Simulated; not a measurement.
# What LDA and CCSD(T) cost for C3H3ClZn

C3H3ClZn (SMILES CC#[C][Zn][Cl]) has 8 atoms, and is taken here as neutral and with spin multiplicity 1. A run at the CCSD(T)/def2-TZVPP level (241 basis functions) needed 2.4 min, on 4 threads of an Arm Neoverse V2.

Neighbour distances: Zn–Cl 2.09 Å, Zn–C 1.85 Å, C–C 1.21 to 1.45 Å, C–H 1.09 Å. Single points, run with an electronic-structure code. Each run used 4 threads of an Arm Neoverse V2.

| Method | Basis | Energy (hartree) | Correlation energy (hartree) | HOMO–LUMO gap (eV) | Dipole (D) | Wall time | Notes |
| --- | --- | --- | --- | --- | --- | --- | --- |
| LDA | def2-TZVPP (241 functions) | −2350.32048 | – | 5.15 | – | 1.3 s |  |
| BLYP-D4 | def2-TZVPP (241 functions) | −2355.83290 | – | 5.10 | – | 2.2 s |  |
| B97M-V | def2-TZVPP (241 functions) | −2355.31439 | – | 5.51 | – | 9.0 s |  |
| r²SCAN-D4 | def2-TZVPP (241 functions) | −2355.67145 | – | 5.66 | 3.15 | 4.8 s | also forces |
| HSE06-D4 | def2-TZVPP (241 functions) | −2355.22799 | – | 6.39 | – | 3.5 s |  |
| LC-ωPBE | def2-TZVPP (241 functions) | −2355.34125 | – | 11.82 | – | 2.5 s |  |
| PBE0-D4 | def2-TZVPP (241 functions) | −2355.24426 | – | 7.15 | – | 3.2 s |  |
| PBE-QIDH | def2-TZVPP (241 functions) | −2354.89249 | – | – | – | 5.5 s | 17 frozen orbitals |
| MP2 | def2-QZVPP (431 functions) | −2354.02998 | −1.24287 | – | – | 17 s | 17 frozen orbitals |
| RPA@PBE | def2-TZVPP (241 functions) | −2354.33742 | −1.68590 | – | – | 4.4 s | 17 frozen orbitals |
| CCSD(T) | def2-TZVPP (241 functions) | −2353.91662 | −1.18836 | – | – | 2.4 min | 17 frozen orbitals |

On like hardware and at like settings, PBE-QIDH/def2-TZVPP took about 4.2 times as long as LDA/def2-TZVPP, RPA@PBE/def2-TZVPP about 3.4 times and CCSD(T)/def2-TZVPP about 110 times. No ratio to LDA/def2-TZVPP is drawn for r²SCAN-D4/def2-TZVPP or MP2/def2-QZVPP, since the runs differ in settings.

The CCSD(T)/def2-TZVPP run was launched with `dft run in.yaml --threads 4 --pin off --events-out ev --progress --plain --max-ram 10444MiB`.

Each time is the wall time of a single run on a host shared with other jobs, which makes it rough. The times of the program are those of a development build of December 2026. Unless noted, its times include a search for a lower state from other starts. The results hold for the settings shown, and need not be converged.
